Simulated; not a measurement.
InSb: results and run times by method

The system is a periodic cell of composition InSb. A run at the HSE06 level (64 atoms, 1×1×1 k mesh) needed 83 s, on one NVIDIA GB300 GPU and 8 threads of an Arm Neoverse V2.

Cell: 64 atoms, space group F-43m, edges of 13.058 Å, angles of 90°, 34.79 Å³ per atom. Single points with forces, populations and analysis of states, run with an electronic-structure code. Settings: a 1×1×1 k mesh; no spin polarisation. Each one ran with one NVIDIA GB300 GPU and 8 threads of an Arm Neoverse V2.

Method  Basis        Gap (eV)  Wall time
r²SCAN  PAW, 500 eV  0.09      9.7 s
HSE06   PAW, 420 eV  0.39      83 s

No ratio is drawn from the two times, since the runs differ in settings.

Times are wall-clock times, each measured once on a shared host, where other jobs can slow it. Other jobs may have used the GPU too. The program was a development build of December 2026, and later builds may differ in speed. Gaps are read on the k mesh, which can miss the band edges. The results hold for the settings shown, and need not be converged.
